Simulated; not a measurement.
# BSi2H7S at 2 levels of theory: results, times and hardware

BSi2H7S has 11 atoms, and is taken here as neutral and with spin multiplicity 3, which need not be its ground state. A run at the HSE06/pcseg-2 level (230 basis functions) took 10 s, on 4 threads of an AMD EPYC 9R45 (Zen 5). Every run below took under a minute.

Neighbour distances include: Si–S 2.14 Å, Si–Si 2.45 Å, B–Si 2.08 Å, Si–H 1.48 Å. Single points with forces, run with an electronic-structure code. Settings: unrestricted. Hardware for each run: 4 threads of an AMD EPYC 9R45 (Zen 5).
- HSE06 (pcseg-2, 230 functions): 10 s; energy −1005.67561 hartree, dipole 2.01 D
- r²SCAN50 (cc-pVTZ, 230 functions): 13 s; energy −1005.98704 hartree, dipole 2.68 D

No cost ratio is given, since the runs differ in settings.

The HSE06/pcseg-2 run was launched with `dft run in.yaml --threads 4 --pin off --events-out ev --progress --plain --max-ram 10444MiB`.

Times are wall-clock times, each measured once on a host shared with other jobs, which makes it rough. The times of the program are those of a development build of December 2026. Unless noted, its times include a search for a lower state from other starts. Results belong to these settings; their convergence is not shown here.
